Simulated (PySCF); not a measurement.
# What KT2 and PBE0 cost for C5H2BrClOS

C5H2BrClOS (SMILES O=C(Cl)c1cc(Br)cs1) has 11 atoms, and is taken here as neutral and with spin multiplicity 1. An NMR calculation at the PBE0/pcSseg-1 level (201 basis functions) needed 25 s in PySCF, on 1 thread of an Arm Neoverse V2. Every run below took under a minute.

Neighbour distances include: C–Br 1.87 Å, C–Cl 1.78 Å, C–S 1.71 to 1.73 Å, C–O 1.19 Å. NMR calculations, computed with PySCF 2.14.0 (with in-house routines). Settings: pcSseg-1 (201 functions); density fitting. Hardware for each run: 1 thread of an Arm Neoverse V2.
- KT2: 33 s; mean C shielding 47.7 ppm, mean H shielding 23.80 ppm, HOMO–LUMO gap 3.17 eV
- PBE0 (continuum solvent, dichloromethane): 25 s; mean C shielding 36.7 ppm, mean H shielding 23.19 ppm, HOMO–LUMO gap 4.90 eV

No cost ratio is given, since the runs differ in settings.

Times are wall-clock times, each measured once on a shared host, where other jobs can slow it. Results belong to these settings; their convergence is not shown here.
